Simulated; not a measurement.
# The cost of calculations on C16H20Sn

C16H20Sn has 37 atoms, and is taken here as neutral and with spin multiplicity 1. A run at the RPA@PBE/def2-SVP level (350 basis functions) finished in 12 s, on one NVIDIA H100 GPU and 2 threads of an AMD EPYC 7R13 (Zen 3), building on an earlier run.

Neighbour distances: Sn–C 2.17 to 2.19 Å, C–C 1.40 to 1.53 Å, C–H 1.10 to 1.11 Å. Single points, run with an electronic-structure code. Settings: no search from other starts; core potential; started from an earlier run. Each one ran with one NVIDIA H100 GPU and 2 threads of an AMD EPYC 7R13 (Zen 3).

| Method | Basis | Energy (hartree) | Correlation energy (hartree) | HOMO–LUMO gap (eV) | Wall time | Notes |
| --- | --- | --- | --- | --- | --- | --- |
| PBE-D4 | def2-SVP (350 functions) | −834.78573 | – | 4.49 | 8.5 s |  |
| r²SCAN-D4 | def2-TZVP (666 functions) | −835.97084 | – | 4.76 | 11 s | density fitting |
| PBE0-D4 | def2-SVP (350 functions) | −834.87697 | – | 6.40 | 11 s |  |
| PBE-QIDH | def2-TZVP (666 functions) | −835.18523 | – | – | 10 s | 20 frozen orbitals; density fitting |
| MP2 | def2-SVP (350 functions) | −832.66874 | −2.26228 | – | 7.5 s | 20 frozen orbitals |
| RPA@PBE | def2-SVP (350 functions) | −833.90021 | −3.61772 | – | 12 s | 20 frozen orbitals |

No ratio to PBE-D4/def2-SVP is drawn for the higher levels, because of different settings or a start from an earlier run. A busy host probably lengthened the runs of PBE-D4/def2-SVP, r²SCAN-D4/def2-TZVP and PBE0-D4/def2-SVP.

The RPA@PBE/def2-SVP run was launched with `dft run in.yaml --threads 2 --pin off --events-out ev --progress --plain --max-ram 32768MiB --backend cuda --devices 0, --max-vram 18GiB`.

Each time is the wall time of a single run on a shared host, where other jobs can slow it. Other jobs may have used the GPU too. The program was a development build of December 2026, and later builds may differ in speed. The results hold for the settings shown, and need not be converged.
